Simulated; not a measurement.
# The cost of calculations on C2H11GaGeOSi

C2H11GaGeOSi (SMILES C[CH]([GaH2])O[SiH2][GeH3]) has 17 atoms, and is taken here as neutral and with spin multiplicity 3, which need not be its ground state. A run at the revPBE0/def2-SVPD level (251 basis functions) took 40 s, on 2 threads of an AMD EPYC 7R13 (Zen 3). Every run below took under a minute.

Neighbour distances include: Ge–Si 2.51 Å, Ga–C 2.08 Å, Si–O 1.74 Å, C–O 1.53 Å. The geometry need not be a minimum. Single point, computed with an electronic-structure code. Settings: def2-SVPD (251 functions); unrestricted; density fitting. revPBE0 took 40 s on 2 threads of an AMD EPYC 7R13 (Zen 3). Result: energy −4448.10736 hartree.

Another geometry was used too. Neighbour distances: Si–O 2.07 Å, C–C 1.88 Å. No bond of normal length joins its 15 pieces, which come within 1.37 Å. The geometry need not be a minimum. Single point with forces, computed with an electronic-structure code. Settings: def2-TZVPP (385 functions); unrestricted; no search from other starts. wPBEh took 19 s on one NVIDIA H100 GPU and 2 threads of an AMD EPYC 7R13 (Zen 3). Result: energy −4448.06913 hartree, dipole 2.21 D.

The revPBE0/def2-SVPD run was launched with `dft run in.yaml --threads 2 --pin off --events-out ev --progress --plain --max-ram 32768MiB --backend cpu`.

Each time is the wall time of a single run on a shared host, where other jobs can slow it. Other jobs may have used the GPU too. The times of the program are those of a development build of December 2026. Unless noted, its times include a search for a lower state from other starts. Results belong to these settings; their convergence is not shown here.
